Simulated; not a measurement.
# ZrAlH3OF4: results and run times by method

ZrAlH3OF4 has 10 atoms, and is taken here as neutral and with spin multiplicity 1. A geometry optimisation at the PBE0-D4/def2-SVP level (134 basis functions) needed 53 s, on 4 threads of an Intel Xeon Platinum 8259CL (Cascade Lake). Every run below took under five minutes.

Neighbour distances at the start include: Zr–Al 3.65 Å, Zr–F 1.90 Å, Zr–O 2.02 Å, Al–O 1.72 Å. No bond of normal length joins ZrAlH2OF3 and HF, which come within 2.20 Å. Geometry optimisation, computed with an electronic-structure code. Settings: def2-SVP (134 functions); core potential. PBE0-D4 took 53 s on 4 threads of an Intel Xeon Platinum 8259CL (Cascade Lake). Result: energy −765.23253 hartree, dipole 3.38 D.

Neighbour distances at the start include: Zr–Al 3.66 Å, Zr–F 1.90 Å, Zr–O 2.02 Å, Al–O 1.71 Å. No bond of normal length joins ZrAlH2OF3 and HF, which come within 2.21 Å. Geometry optimisation, computed with an electronic-structure code. Settings: def2-SVP (134 functions); core potential. HF took 64 s on 2 threads of an Arm Neoverse V1. Result: energy −762.73813 hartree, dipole 4.66 D.

The PBE0-D4 run was launched with `dft run input.yaml --threads 4 --pin off --max-ram 5120MiB --backend cpu --events-out ev --progress --plain --runs-dir out`.

Each time is the wall time of a single run on a shared host, where other jobs can slow it. The times of the program are those of a development build of December 2026. Unless noted, its times include a search for a lower state from other starts. Results belong to these settings; their convergence is not shown here.
